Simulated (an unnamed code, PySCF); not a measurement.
# Timings for C2H11PSSi2: r²SCAN and more

C2H11PSSi2 (SMILES C[SiH](P)CS[SiH3]) has 17 atoms, and is taken here as neutral and with spin multiplicity 1.

Neighbour distances include: Si–S 2.14 Å, Si–P 2.25 Å, C–S 1.83 Å, Si–C 1.90 to 1.92 Å. Single points, computed with the unnamed code. Hardware for each run: 4 threads of an Arm Neoverse V1.

| Method | Basis | Energy (hartree) | Wall time | Notes |
| --- | --- | --- | --- | --- |
| r²SCAN-D4 | def2-SVP (155 functions) | −1400.76082 | 2.3 s | no search from other starts |
| HF | STO-3G (57 functions) | −1382.57559 | 0.22 s |  |

No cost ratio is given, since the runs differ in settings.

Another geometry was used too. Neighbour distances include: Si–S 2.14 Å, Si–P 2.25 Å, C–S 1.83 Å, Si–C 1.90 to 1.91 Å. NMR calculation with field gradients and fields on a grid, run with PySCF 2.14.0 (with in-house routines). Settings: pcSseg-1 (185 functions); density fitting; PBE0. Result: mean C shielding 181.0 ppm, mean H shielding 29.38 ppm, HOMO–LUMO gap 6.76 eV.

The r²SCAN-D4/def2-SVP run was launched with `dft run input.yaml --threads 4 --pin off --max-ram 7830MiB --events-out events.jsonl --progress --plain --runs-dir runs`.

Times are wall-clock times, each measured once on a shared host, where other jobs can slow it. The unnamed code was a development build of December 2026, and later builds may differ in speed. Unless noted, its times include a search for a lower state from other starts. Results belong to these settings; their convergence is not shown here.
